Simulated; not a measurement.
# C8H16Cl2GeN2 at 2 levels of theory: results, times and hardware

C8H16Cl2GeN2 has 29 atoms, and is taken here with a charge of +1 and with spin multiplicity 2. A run at the PBE0-D4/def2-SVP level (288 basis functions) took 25 s, on 4 threads of an Arm Neoverse V2.

Neighbour distances include: Ge–Cl 2.17 Å, Ge–N 1.80 Å, C–N 1.46 Å, C–C 1.54 Å. Single points, run with an electronic-structure code. Settings: def2-SVP (288 functions); unrestricted; no search from other starts. Each one ran with 4 threads of an Arm Neoverse V2.

| Method | Energy (hartree) | Wall time | Notes |
| --- | --- | --- | --- |
| PBE-D4 | −3419.13871 | 13 s | started from an earlier run |
| PBE0-D4 | −3419.31812 | 25 s |  |

No ratio is drawn from the two times, since the runs differ in settings.

The PBE0-D4 run was launched with `dft run in.yaml --threads 4 --pin off --events-out ev --progress --plain --max-ram 6963MiB`.

Each time is the wall time of a single run on a host shared with other jobs, which makes it rough. The program was a development build of December 2026, and later builds may differ in speed. Results belong to these settings; their convergence is not shown here.
